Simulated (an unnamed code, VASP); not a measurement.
# Si41H23O8Cl3 at 5 levels of theory: results, times and hardware

The system is a slab of composition Si41H23O8Cl3. A run at the HSE06-D3(BJ) level (75 atoms, 1×1×1 k mesh) finished in 68 s in the unnamed code, on 8 threads of an Arm Neoverse V2.

Cell: 75 atoms, edges of 10.862, 10.862 and 24.070 Å, angles of 90°. Single points, computed with the unnamed code. Settings: a 1×1×1 k mesh; no spin polarisation.

| Method | Basis | Gap (eV) | Largest force (eV/Å) | Wall time | Hardware | Notes |
| --- | --- | --- | --- | --- | --- | --- |
| PBE | PAW, 420 eV | 1.34 | 0.312 | 5.1 s | 8 threads, Arm Neoverse V2 | also forces |
| revPBE-D3(BJ) | PAW, 420 eV | 1.40 | 0.311 | 5.7 s | 8 threads, Arm Neoverse V2 | also forces |
| r²SCAN | PAW, 500 eV | 1.59 | 0.487 | 35 s | 8 threads, Arm Neoverse V2 | also forces |
| HSE06-D3(BJ) | PAW, 420 eV | 2.08 | – | 68 s | 8 threads, Arm Neoverse V2 |  |
| HSE06-D3(BJ) | PAW, 420 eV | 2.08 | – | 43 s | 1 × NVIDIA H100 + 4 threads, AMD EPYC 7R13 (Zen 3) |  |

No ratio to PBE is drawn for r²SCAN, HSE06-D3(BJ) (CPU) or HSE06-D3(BJ) (GPU), since the runs differ in hardware or settings. The gap is 0.74 eV wider with HSE06-D3(BJ) (CPU) than with PBE.

The cell is the same as above. Single points with forces and stress, run with VASP 6.6.1. Settings: a 1×1×1 k mesh; no spin polarisation.

| Method | Basis | Gap (eV) | Largest force (eV/Å) | Hardware | Notes |
| --- | --- | --- | --- | --- | --- |
| PBE | PAW (Cl, H, O, Si), 520 eV | 1.34 | 0.315 | 1 MPI rank, AMD EPYC (Zen 4) |  |
| r²SCAN+rVV10 | PAW (Cl, H, O, Si), 580 eV | 1.57 | 0.488 | 1 MPI rank, Intel Xeon (Emerald Rapids) |  |
| HSE06-D3(BJ) | PAW (Cl, H, O, Si), 520 eV | 2.10 | 0.571 | 1 × NVIDIA H100 + 4 MPI ranks, AMD EPYC 7R13 (Zen 3) | PRECFOCK = Fast |

The gap is 0.76 eV wider with HSE06-D3(BJ) than with PBE.

The HSE06-D3(BJ) (unnamed code, CPU) run was launched with `dft run input.yaml --threads 8 --pin off --max-ram 20480MiB --backend cpu --events-out ev --progress --plain --runs-dir out`.

Each time is the wall time of a single run on a shared host, where other jobs can slow it. Other jobs may have used the GPU too. The times of the unnamed code are those of a development build of December 2026. Gaps lie between the cell's highest filled and lowest empty level on the k mesh. Results belong to these settings; their convergence is not shown here.
